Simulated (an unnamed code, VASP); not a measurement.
# The cost of calculations on Ba5Cu

The system is a crystal of composition Ba5Cu. A relaxation of cell and atoms at the r²SCAN level (6 atoms, 6×6×6 k mesh) took 7.5 min in the unnamed code, on 1 thread of an Arm Neoverse V1.

Starting cell: 6 atoms, space group F-43m, edges of 6.813 Å, angles of 60°, 37.26 Å³ per atom. Relaxation of cell and atoms, computed with the unnamed code. Further output: fields on a grid. Settings: plane waves to 500 eV with PAW; a 6×6×6 k mesh; no spin polarisation. r²SCAN took 7.5 min on 1 thread of an Arm Neoverse V1. Result: relaxed volume 56.97 Å³/atom, no gap.

Another cell: 6 atoms, space group F-43m, edges of 6.784 Å, angles of 60°, 36.80 Å³ per atom. Single point with forces and stress, run with VASP 6.6.1. Settings: plane waves to 600 eV with PAW (Ba_sv, Cu); a 4×4×4 k mesh; no spin polarisation; PBEsol. Result: no gap, pressure 3.9 GPa, largest force 0.362 eV/Å.

The r²SCAN run was launched with `dft run input.yaml --threads 1 --pin off --max-ram 2560MiB --backend cpu --events-out ev --progress --plain --runs-dir out`.

Each time is the wall time of a single run on a shared host, where other jobs can slow it. The unnamed code was a development build of December 2026, and later builds may differ in speed. Results belong to these settings; their convergence is not shown here.
